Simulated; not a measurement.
# C16H10: results and run times by method

C16H10 (SMILES c1ccc2c(c1)-c1cccc3cccc-2c13) has 26 atoms, and is taken here as neutral and with spin multiplicity 1. A run at the CCSD(T)/def2-TZVPP level (636 basis functions) took 2.0 min, on one NVIDIA H100 GPU and 11 threads of an AMD EPYC 7R13 (Zen 3). Every run below took under five minutes.

Neighbour distances: C–C 1.37 to 1.47 Å, C–H 1.08 Å. Single points, run with an electronic-structure code. Hardware for each run: one NVIDIA H100 GPU and 11 threads of an AMD EPYC 7R13 (Zen 3).

| Method | Basis | Energy (hartree) | Correlation energy (hartree) | HOMO–LUMO gap (eV) | Dipole (D) | Wall time | Notes |
| --- | --- | --- | --- | --- | --- | --- | --- |
| LDA | def2-TZVPP (636 functions) | −610.34250 | – | 2.77 | – | 3.2 s |  |
| revPBE-D4 | def2-TZVPP (636 functions) | −615.91335 | – | 2.80 | – | 3.3 s |  |
| B97M-V | def2-TZVPP (636 functions) | −616.02525 | – | 3.04 | – | 4.3 s |  |
| r²SCAN-D4 | def2-TZVPP (636 functions) | −615.62775 | – | 3.00 | 0.36 | 4.1 s | also forces |
| HSE06-D4 | def2-TZVPP (636 functions) | −615.23009 | – | 3.60 | – | 4.5 s |  |
| PBE0-D4 | def2-TZVPP (636 functions) | −615.26600 | – | 4.32 | – | 8.0 s |  |
| r²SCAN0-D4 | def2-TZVPP (636 functions) | −615.56051 | – | 4.45 | – | 6.5 s |  |
| B2PLYP | def2-TZVPP (636 functions) | −615.42882 | – | – | – | 6.0 s | 16 frozen orbitals |
| MP2 | def2-QZVPP (1212 functions) | −614.60945 | −2.63593 | – | – | 13 s | 16 frozen orbitals |
| RPA@PBE | def2-TZVPP (636 functions) | −615.66393 | −3.84775 | – | – | 5.5 s | 16 frozen orbitals |
| CCSD(T) | def2-TZVPP (636 functions) | −614.59397 | −2.64446 | – | – | 2.0 min | 16 frozen orbitals |

No ratio to LDA/def2-TZVPP is drawn for the higher levels, because of different settings or a GPU on a shared host.

The CCSD(T)/def2-TZVPP run was launched with `dft run in.yaml --threads 11 --pin off --events-out ev --progress --plain --max-ram 174080MiB --backend cuda --devices 0, --max-vram 75GiB`.

Each time is the wall time of a single run on a shared host, where other jobs can slow it. The times of the program are those of a development build of December 2026. Unless noted, its times include a search for a lower state from other starts. The results hold for the settings shown, and need not be converged.
